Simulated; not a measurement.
# GaSiHO3: results and run times by method

GaSiHO3 (SMILES O=[Si-]1(O)[O][Ga+]1) has 6 atoms, and is taken here as neutral and with spin multiplicity 1. A run at the r²SCAN-D4/def2-SVP level (97 basis functions) took 3.6 s, on 1 thread of an Arm Neoverse V1. Every run below took under ten seconds.

Neighbour distances: Ga–Si 2.69 Å, Ga–O 2.16 Å, Si–O 1.54 to 1.60 Å, O–H 0.96 Å. Single points, run with an electronic-structure code. Each run used 1 thread of an Arm Neoverse V1.
- r²SCAN-D4 (def2-SVP, 97 functions; no search from other starts): 3.6 s; energy −2440.10666 hartree
- HF (STO-3G, 43 functions): 1.6 s; energy −2408.52319 hartree

No cost ratio is given, since the runs differ in settings.

The r²SCAN-D4/def2-SVP run was launched with `dft run input.yaml --threads 1 --pin off --max-ram 2610MiB --events-out events.jsonl --progress --plain --runs-dir runs`.

Times are wall-clock times, each measured once on a shared host, where other jobs can slow it. The times of the program are those of a development build of December 2026. Unless noted, its times include a search for a lower state from other starts. The results hold for the settings shown, and need not be converged.
